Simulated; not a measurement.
# C3H6OS2Si: results and run times by method

C3H6OS2Si (SMILES [SiH3]OC1SC=CS1) has 13 atoms, and is taken here as neutral and with spin multiplicity 1. A run at the r²SCAN-D4/def2-SVP level (140 basis functions) finished in 3.6 s, on 2 threads of an Intel Xeon at 2.7 GHz.

Neighbour distances include: C–S 1.75 to 1.84 Å, Si–O 1.63 Å, C–O 1.36 Å, C–C 1.33 Å. Single points, run with an electronic-structure code. Hardware for each run: 2 threads of an Intel Xeon at 2.7 GHz.

| Method | Basis | Energy (hartree) | Wall time | Notes |
| --- | --- | --- | --- | --- |
| r²SCAN-D4 | def2-SVP (140 functions) | −1278.35033 | 3.6 s | no search from other starts |
| HF | STO-3G (53 functions) | −1261.50895 | 0.57 s |  |

No ratio is drawn from the two times, since the runs differ in settings.

The r²SCAN-D4/def2-SVP run was launched with `dft run input.yaml --threads 2 --pin off --max-ram 5220MiB --events-out events.jsonl --progress --plain --runs-dir runs`.

Each time is the wall time of a single run on a host shared with other jobs, which makes it rough. The times of the program are those of a development build of December 2026. Unless noted, its times include a search for a lower state from other starts. The results hold for the settings shown, and need not be converged.
